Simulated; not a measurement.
# Timings for GaSiNH3OF: r²SCAN, CCSD(T) and more

GaSiNH3OF has 8 atoms, and is taken here as neutral and with spin multiplicity 1. A run at the CCSD(T)/def2-SVP level (107 basis functions) needed 6.0 s, on 2 threads of an Intel Xeon 6975P-C (Granite Rapids). Every run below took under ten seconds.

Neighbour distances include: Ga–Si 2.58 Å, Ga–F 1.77 Å, Ga–O 2.04 Å, Ga–N 2.06 Å. Single points, computed with an electronic-structure code. Each one ran with 2 threads of an Intel Xeon 6975P-C (Granite Rapids).

| Method | Basis | Energy (hartree) | Correlation energy (hartree) | HOMO–LUMO gap (eV) | Dipole (D) | Wall time | Notes |
| --- | --- | --- | --- | --- | --- | --- | --- |
| PBE0 | def2-TZVPD (241 functions) | −2445.59040 | – | 6.69 | 5.30 | 5.4 s | also forces |
| MP2 | def2-TZVPP (225 functions) | −2443.95288 | −1.03548 | – | – | 3.3 s | 17 frozen orbitals |
| CCSD(T) | def2-SVP (107 functions) | −2443.13900 | −0.87626 | – | – | 6.0 s | 17 frozen orbitals |

No ratio to PBE0/def2-TZVPD is drawn for MP2/def2-TZVPP or CCSD(T)/def2-SVP, since the runs differ in settings.

Another geometry was used too. Neighbour distances include: Ga–Si 2.58 Å, Ga–F 1.74 Å, Ga–O 2.06 Å, Ga–N 2.04 Å. Single point, computed with an electronic-structure code. Settings: def2-SVP (107 functions); no search from other starts. r²SCAN-D4 took 1.1 s on 2 threads of an Intel Xeon 6975P-C (Granite Rapids). Result: energy −2445.41839 hartree, HOMO–LUMO gap 5.00 eV.

The CCSD(T)/def2-SVP run was launched with `dft run input.yaml --threads 2 --pin off --max-ram 4350MiB --events-out events.jsonl --progress --plain --runs-dir runs`.

Times are wall-clock times, each measured once on a host shared with other jobs, which makes it rough. The program was a development build of December 2026, and later builds may differ in speed. Unless noted, its times include a search for a lower state from other starts. Results belong to these settings; their convergence is not shown here.
